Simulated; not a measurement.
# C5H11BS: results and run times by method

C5H11BS (SMILES CB1CCC(S)C1) has 18 atoms, and is taken here as neutral and with spin multiplicity 3, which need not be its ground state. A run at the PBE0/def2-SVPD level (235 basis functions) needed 21 s, on 4 threads of an Arm Neoverse V1.

Neighbour distances include: C–S 1.84 Å, C–C 1.53 Å, B–C 1.56 to 1.58 Å, S–H 1.35 Å. Single point, run with an electronic-structure code. Settings: def2-SVPD (235 functions); unrestricted. PBE0 took 21 s on 4 threads of an Arm Neoverse V1. Result: energy −619.34395 hartree.

Another geometry was used too. Neighbour distances include: C–S 1.84 Å, C–C 1.53 to 1.54 Å, B–C 1.57 to 1.58 Å, S–H 1.33 Å. Single point, computed with an electronic-structure code. Settings: def2-SVP (157 functions); unrestricted; no search from other starts. r²SCAN-D4 took 6.3 s on 4 threads of an Arm Neoverse V1. Result: energy −619.57274 hartree.

The PBE0/def2-SVPD run was launched with `dft run input.yaml --threads 4 --pin off --max-ram 7830MiB --events-out events.jsonl --progress --plain --runs-dir runs`.

Times are wall-clock times, each measured once on a host shared with other jobs, which makes it rough. The program was a development build of December 2026, and later builds may differ in speed. Unless noted, its times include a search for a lower state from other starts. Results belong to these settings; their convergence is not shown here.
